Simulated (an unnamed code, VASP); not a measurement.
# The cost of calculations on SrZrO3

The system is an interface cell of composition SrZrO3.

Cell: 5 atoms, edges of 3.891, 3.891 and 4.255 Å, angles of 90°. Single points with forces, populations and analysis of states, run with the unnamed code. Settings: a 4×4×2 k mesh; no spin polarisation. Hardware for each run: one NVIDIA H100 GPU and 2 threads of an AMD EPYC 7R13 (Zen 3).
- r²SCAN (plane waves to 500 eV with PAW): gap 3.89 eV
- HSE06 (plane waves to 420 eV with PAW; also fields on a grid): gap 4.88 eV

The cell is the same as above. Single points with forces and stress, run with VASP 6.6.1. Settings: no spin polarisation.
- PBEsol (plane waves to 520 eV with PAW (O, Sr_sv, Zr_sv); 5×5×4 mesh): 42 s with 1 MPI rank on an Intel Xeon (Emerald Rapids); gap 3.23 eV
- r²SCAN (plane waves to 580 eV with PAW (O, Sr_sv, Zr_sv); 4×4×2 mesh; also fields on a grid): 78 s with 1 MPI rank on an Intel Xeon Platinum 8481C (Sapphire Rapids); gap 3.86 eV
- HSE06 (plane waves to 520 eV with PAW (O, Sr_sv, Zr_sv); 4×4×2 mesh): 14 min with 1 MPI rank on an Intel Xeon; gap 4.86 eV

No ratio to PBEsol is drawn for r²SCAN or HSE06, since the runs differ in hardware and settings. The times of r²SCAN and HSE06 include a first step with PBE, which took 21 s and 12 s.

The HSE06 (unnamed code) run was launched with `dft run in.yaml --threads 2 --pin off --max-ram 30400MiB --runs-dir r --events-out ev --progress --plain --backend cuda --devices 0, --max-vram 18GiB`.

Times are wall-clock times, each measured once on a shared host, where other jobs can slow it. Gaps lie between the cell's highest filled and lowest empty level on the k mesh. The 4×4×2 mesh is coarse, and a denser one would cost more. Results belong to these settings; their convergence is not shown here.
